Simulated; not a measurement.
# Rh3Sb at 3 levels of theory: results, times and hardware

The system is a crystal of composition Rh3Sb. A relaxation of cell and atoms at the r²SCAN level (4 atoms, 10×10×10 k mesh) took 78 s, on 1 thread of an Intel Xeon Platinum 8375C (Ice Lake). Every run below took under five minutes.

Starting cell: 4 atoms, space group Pm-3m, edges of 3.908 Å, angles of 90°, 14.92 Å³ per atom. Relaxations of cell and atoms, computed with an electronic-structure code. Settings: a 10×10×10 k mesh; no spin polarisation. Each run used 1 thread of an Intel Xeon Platinum 8375C (Ice Lake).

| Method | Basis | Relaxed volume (Å³/atom) | Gap (eV) | Wall time | Notes |
| --- | --- | --- | --- | --- | --- |
| LDA | PAW, 420 eV | 14.61 | none | 30 s |  |
| PBE | PAW, 420 eV | 15.53 | none | 78 s |  |
| r²SCAN | PAW, 500 eV | 15.15 | none | 78 s | also fields on a grid |

No ratio to PBE is drawn for r²SCAN, since the runs differ in settings.

The r²SCAN run was launched with `dft run input.yaml --threads 1 --pin off --max-ram 3072MiB --backend cpu --events-out ev --progress --plain --runs-dir out`.

Times are wall-clock times, each measured once on a shared host, where other jobs can slow it. The times of the program are those of a development build of December 2026. Results belong to these settings; their convergence is not shown here.
